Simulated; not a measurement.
# CF3Si2: results and run times by method

CF3Si2 (SMILES F[C][Si].F[Si]F) has 6 atoms, and is taken here as neutral and with spin multiplicity 2. A run at the r²SCAN-D4/def2-SVP level (92 basis functions) took 2.3 s, on 2 threads of an Intel Xeon 6975P-C (Granite Rapids). Every run below took under ten seconds.

Neighbour distances: Si–F 1.62 Å, Si–C 1.75 Å, C–F 1.37 Å. No bond of normal length joins CFSi and SiF2, which come within 2.83 Å. Single points, run with an electronic-structure code. Settings: unrestricted. Each one ran with 2 threads of an Intel Xeon 6975P-C (Granite Rapids).

| Method | Basis | Energy (hartree) | Wall time | Notes |
| --- | --- | --- | --- | --- |
| r²SCAN-D4 | def2-SVP (92 functions) | −915.87644 | 2.3 s | no search from other starts |
| HF | STO-3G (38 functions) | −902.57422 | 1.9 s |  |

No ratio is drawn from the two times, since the runs differ in settings. ⟨S²⟩ of the unrestricted determinant reaches 1.49, against 0.75 for a pure spin state.

The r²SCAN-D4/def2-SVP run was launched with `dft run input.yaml --threads 2 --pin off --max-ram 4350MiB --events-out events.jsonl --progress --plain --runs-dir runs`.

Each time is the wall time of a single run on a shared host, where other jobs can slow it. The times of the program are those of a development build of December 2026. Unless noted, its times include a search for a lower state from other starts. The results hold for the settings shown, and need not be converged.
